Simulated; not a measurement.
# The cost of calculations on C2H8N2O

C2H8N2O (SMILES CNC(N)O) has 13 atoms, and is taken here as neutral and with spin multiplicity 1. A run at the CCSD(T)/def2-TZVPP level (267 basis functions) took 2.2 min, on 4 threads of an Intel Xeon Platinum 8175M (Skylake).

Neighbour distances include: C–O 1.41 Å, C–N 1.43 to 1.45 Å, O–H 0.96 Å, N–H 1.01 Å. Single points, run with an electronic-structure code. Hardware for each run: 4 threads of an Intel Xeon Platinum 8175M (Skylake).

| Method | Basis | Energy (hartree) | Correlation energy (hartree) | HOMO–LUMO gap (eV) | Dipole (D) | Wall time | Notes |
| --- | --- | --- | --- | --- | --- | --- | --- |
| PBE-D4 | def2-TZVPP (267 functions) | −265.54615 | – | 5.64 | 0.69 | 2.9 s | also forces |
| r²SCAN-D4 | def2-TZVPP (267 functions) | −265.71329 | – | 6.70 | 0.70 | 4.5 s | also forces |
| PBE0-D4 | def2-TZVPP (267 functions) | −265.56401 | – | 7.95 | – | 2.9 s |  |
| ωB97M-V | def2-TZVPP (267 functions) | −265.75035 | – | 11.74 | 0.69 | 10 s | also forces |
| ωB97X-V | def2-TZVPP (267 functions) | −265.77857 | – | 12.29 | – | 7.5 s |  |
| B2PLYP | def2-TZVPP (267 functions) | −265.64832 | – | – | – | 6.0 s | 5 frozen orbitals |
| MP2 | def2-QZVPP (525 functions) | −265.35855 | −1.08947 | – | – | 27 s | 5 frozen orbitals |
| CCSD(T) | def2-TZVPP (267 functions) | −265.34883 | −1.09249 | – | – | 2.2 min | 5 frozen orbitals |

With matching settings and hardware, r²SCAN-D4/def2-TZVPP took about 1.6 times as long as PBE-D4/def2-TZVPP, and ωB97M-V/def2-TZVPP about 3.5 times. No ratio to PBE-D4/def2-TZVPP is drawn for the other higher levels, since the runs differ in settings.

The CCSD(T)/def2-TZVPP run was launched with `dft run in.yaml --threads 4 --pin off --events-out ev --progress --plain --max-ram 10444MiB`.

Each time is the wall time of a single run on a shared host, where other jobs can slow it. The times of the program are those of a development build of December 2026. Unless noted, its times include a search for a lower state from other starts. The results hold for the settings shown, and need not be converged.
